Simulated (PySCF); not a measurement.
# C4H20B3N2PSi at 2 levels of theory: results, times and hardware

C4H20B3N2PSi has 31 atoms, and is taken here as neutral and with spin multiplicity 1. An NMR calculation at the PBE0/pcSseg-1 level (301 basis functions) finished in 4.0 min in PySCF, on 1 thread of an Arm Neoverse N1.

Neighbour distances include: B–P 1.99 Å, B–Si 1.96 Å, C–C 1.41 to 1.43 Å, B–N 1.38 to 1.62 Å. No bond of normal length joins C3H12B2NP and CH8BNSi, which come within 2.30 Å. TDDFT calculation with polarisability, computed with PySCF 2.14.0 (with in-house routines). Settings: cc-pVDZ (262 functions); density fitting. BHandHLYP (1 singlet) took 2.6 min on 1 thread of an Arm Neoverse N1. Result: lowest singlet excitation 5.76 eV, HOMO–LUMO gap 7.72 eV.

The geometry is the same as above. NMR calculation with field gradients, computed with PySCF 2.14.0 (with in-house routines). Settings: pcSseg-1 (301 functions); density fitting. PBE0 took 4.0 min on 1 thread of an Arm Neoverse N1. Result: mean C shielding 114.4 ppm, mean H shielding 29.29 ppm, HOMO–LUMO gap 5.65 eV.

Times are wall-clock times, each measured once on a shared host, where other jobs can slow it. Results belong to these settings; their convergence is not shown here.
